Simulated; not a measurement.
# Timings for C6H3NOSe: r²SCAN, CCSD(T) and more

C6H3NOSe (SMILES O=CC#Cc1c[se]cn1) has 12 atoms, and is taken here as neutral and with spin multiplicity 1. A run at the CCSD(T)/def2-SVP level (159 basis functions) needed 69 s, on 4 threads of an Arm Neoverse V1. Every run below took under five minutes.

Neighbour distances include: C–Se 1.85 to 1.90 Å, C–O 1.21 Å, C–N 1.29 to 1.39 Å, C–C 1.22 to 1.44 Å. Single points, run with an electronic-structure code. Each one ran with 4 threads of an Arm Neoverse V1.
- MP2 (def2-TZVPP, 338 functions; 17 frozen orbitals): 15 s; energy −2759.75104 hartree, correlation energy −1.61417 hartree
- CCSD(T) (def2-SVP, 159 functions; 17 frozen orbitals): 69 s; energy −2758.84417 hartree, correlation energy −1.41722 hartree

No ratio is drawn from the two times, since the runs differ in settings.

Another geometry was used too. Neighbour distances include: C–Se 1.84 to 1.90 Å, C–O 1.20 Å, C–N 1.27 to 1.36 Å, C–C 1.21 to 1.42 Å. Single point, run with an electronic-structure code. Settings: def2-SVP (159 functions); no search from other starts. r²SCAN-D4 took 2.5 s on 4 threads of an Arm Neoverse V1. Result: energy −2761.11075 hartree.

The CCSD(T)/def2-SVP run was launched with `dft run input.yaml --threads 4 --pin off --max-ram 7830MiB --events-out events.jsonl --progress --plain --runs-dir runs`.

Times are wall-clock times, each measured once on a host shared with other jobs, which makes it rough. The program was a development build of December 2026, and later builds may differ in speed. Unless noted, its times include a search for a lower state from other starts. The results hold for the settings shown, and need not be converged.
